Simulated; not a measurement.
# What PBE and HSE06 cost for W33S63

The system is a supercell of composition W33S63. A run at the HSE06 level (96 atoms, 1×1×1 shifted k mesh) finished in 39 s, on one NVIDIA H100 GPU and 4 threads of an AMD EPYC 7R13 (Zen 3), building on an earlier run.

Cell: 96 atoms, edges of 12.508, 12.508 and 12.165 Å, angles of 90°, 90° and 120°, 17.17 Å³ per atom. Single points with forces, run with an electronic-structure code. Settings: a 1×1×1 shifted k mesh; no spin polarisation. Hardware for each run: one NVIDIA H100 GPU and 4 threads of an AMD EPYC 7R13 (Zen 3).
- PBE (plane waves to 420 eV with PAW (an earlier set); started from an earlier run): 2.9 s; gap 0.56 eV, largest force 0.008 eV/Å
- r²SCAN (plane waves to 500 eV with PAW (an earlier set)): 5.0 s; gap 0.71 eV, largest force 0.336 eV/Å
- HSE06 (plane waves to 420 eV with PAW (an earlier set); started from an earlier run; also populations and analysis of states): 39 s; gap 1.18 eV, largest force 0.561 eV/Å

No ratio to PBE is drawn for r²SCAN or HSE06, since the runs differ in settings. The gap is 0.62 eV wider with HSE06 than with PBE.

Times are wall-clock times, each measured once on a shared host, where other jobs can slow it. Other jobs may have used the GPU too. The program was a development build of December 2026, and later builds may differ in speed. Gaps lie between the cell's highest filled and lowest empty level on the k mesh. Results belong to these settings; their convergence is not shown here.
